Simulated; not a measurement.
# C2H9SbSi at 4 levels of theory: results, times and hardware

C2H9SbSi (SMILES C[SiH2][SbH][CH3]) has 13 atoms, and is taken here as neutral and with spin multiplicity 1. A run at the CCSD(T)/def2-SVP level (117 basis functions) finished in 10 s, on 2 threads of an Intel Xeon Gold 6455B (Sapphire Rapids). Every run below took under a minute.

Neighbour distances include: Si–Sb 2.58 Å, C–Sb 2.19 Å, Si–C 1.88 Å, Sb–H 1.72 Å. Single points, run with an electronic-structure code. Settings: core potential. Each one ran with 2 threads of an Intel Xeon Gold 6455B (Sapphire Rapids).

| Method | Basis | Energy (hartree) | Correlation energy (hartree) | HOMO–LUMO gap (eV) | Dipole (D) | Wall time | Notes |
| --- | --- | --- | --- | --- | --- | --- | --- |
| PBE0 | def2-TZVPD (254 functions) | −611.19888 | – | 6.19 | 1.15 | 10 s | also forces |
| MP2 | def2-TZVPP (280 functions) | −610.06054 | −0.84798 | – | – | 6.0 s | 11 frozen orbitals |
| CCSD(T) | def2-SVP (117 functions) | −609.61552 | −0.60409 | – | – | 10 s | 11 frozen orbitals |

No ratio to PBE0/def2-TZVPD is drawn for MP2/def2-TZVPP or CCSD(T)/def2-SVP, since the runs differ in settings.

Another geometry was used too. Neighbour distances include: Si–Sb 2.56 Å, C–Sb 2.16 Å, Si–C 1.90 Å, Sb–H 1.71 Å. Single point, run with an electronic-structure code. Settings: def2-SVP (117 functions); no search from other starts; core potential. r²SCAN-D4 took 1.3 s on 2 threads of an Intel Xeon Gold 6455B (Sapphire Rapids). Result: energy −611.23098 hartree, HOMO–LUMO gap 5.31 eV.

The CCSD(T)/def2-SVP run was launched with `dft run input.yaml --threads 2 --pin off --max-ram 5220MiB --events-out events.jsonl --progress --plain --runs-dir runs`.

Times are wall-clock times, each measured once on a shared host, where other jobs can slow it. The times of the program are those of a development build of December 2026. Unless noted, its times include a search for a lower state from other starts. Results belong to these settings; their convergence is not shown here.
